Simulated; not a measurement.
# How long does RPA@PBE take for AuAg3?

AuAg3 has 4 atoms, and is taken here as neutral and with spin multiplicity 5, which need not be its ground state. A run at the RPA@PBE/def2-TZVP level (160 basis functions) took 10 s, on 4 threads of an Arm Neoverse V1, building on an earlier run. Every run below took under a minute.

Neighbour distances: Au–Ag 3.30 Å, Ag–Ag 3.48 to 3.49 Å. Single points, run with an electronic-structure code. Settings: def2-TZVP (160 functions); unrestricted; no search from other starts; core potential; started from an earlier run. Each one ran with 4 threads of an Arm Neoverse V1.

| Method | Energy (hartree) | Correlation energy (hartree) | Wall time | Notes |
| --- | --- | --- | --- | --- |
| LDA | −575.66117 | – | 2.2 s |  |
| PBE-D4 | −576.73579 | – | 3.9 s |  |
| r²SCAN-D4 | −576.84718 | – | 9.0 s |  |
| B3LYP-D4 | −576.87694 | – | 6.0 s |  |
| PBE0-D4 | −576.62988 | – | 6.5 s |  |
| r²SCAN0-D4 | −576.66946 | – | 13 s |  |
| B2PLYP | −576.00363 | – | 9.0 s | no frozen orbitals |
| MP2 | −574.92587 | −1.79827 | 4.3 s | no frozen orbitals |
| RPA@PBE | −575.38510 | −2.36092 | 10 s | no frozen orbitals |

No ratio to PBE-D4 is drawn for the higher levels, because of a start from an earlier run.

The RPA@PBE run was launched with `dft run in.yaml --threads 4 --pin off --events-out ev --progress --plain --max-ram 3916MiB`.

Times are wall-clock times, each measured once on a host shared with other jobs, which makes it rough. The times of the program are those of a development build of December 2026. The results hold for the settings shown, and need not be converged.
